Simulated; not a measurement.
CH2FGeSi at 2 levels of theory: results, times and hardware

CH2FGeSi has 6 atoms, and is taken here with a charge of +1 and with spin multiplicity 1. A run at the r²SCAN-D4/def2-SVP level (88 basis functions) took 2.9 s, on 2 threads of an Intel Xeon at 2.5 GHz (Skylake/Cascade Lake).

Neighbour distances include: Ge–F 1.76 Å, Ge–C 2.17 Å, Si–C 1.74 Å, Si–H 1.45 Å. Single points, run with an electronic-structure code. Each run used 2 threads of an Intel Xeon at 2.5 GHz (Skylake/Cascade Lake).

Method     Basis                    Energy (hartree)  Wall time  Notes
r²SCAN-D4  def2-SVP (88 functions)  −2504.71518       2.9 s      no search from other starts
HF         STO-3G (39 functions)    −2473.60560       1.3 s

No ratio is drawn from the two times, since the runs differ in settings.

The r²SCAN-D4/def2-SVP run was launched with:
    dft run input.yaml --threads 2 --pin off --max-ram 4350MiB --events-out events.jsonl --progress --plain --runs-dir runs

Times are wall-clock times, each measured once on a host shared with other jobs, which makes it rough. The program was a development build of December 2026, and later builds may differ in speed. Unless noted, its times include a search for a lower state from other starts. The results hold for the settings shown, and need not be converged.
